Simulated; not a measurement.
# LiPNF: results and run times by method

LiPNF has 4 atoms, and is taken here as neutral and with spin multiplicity 1. A run at the CCSD(T)/def2-TZVPP level (123 basis functions) needed 3.9 s, on 2 threads of an Arm Neoverse V2. Every run below took under ten seconds.

Neighbour distances include: P–F 1.87 Å, P–N 1.51 Å, Li–P 2.41 Å, Li–F 1.84 Å. Single points, run with an electronic-structure code. Hardware for each run: 2 threads of an Arm Neoverse V2.

| Method | Basis | Energy (hartree) | Correlation energy (hartree) | HOMO–LUMO gap (eV) | Dipole (D) | Wall time | Notes |
| --- | --- | --- | --- | --- | --- | --- | --- |
| PBE0 | def2-TZVPD (137 functions) | −503.30379 | – | 6.05 | 3.63 | 1.7 s | also forces |
| CCSD(T) | def2-TZVPP (123 functions) | −502.88677 | −0.68181 | – | – | 3.9 s | 7 frozen orbitals |

No ratio is drawn from the two times, since the runs differ in settings.

The CCSD(T)/def2-TZVPP run was launched with `dft run input.yaml --threads 2 --pin off --max-ram 4350MiB --events-out events.jsonl --progress --plain --runs-dir runs`.

Times are wall-clock times, each measured once on a shared host, where other jobs can slow it. The program was a development build of December 2026, and later builds may differ in speed. Unless noted, its times include a search for a lower state from other starts. Results belong to these settings; their convergence is not shown here.
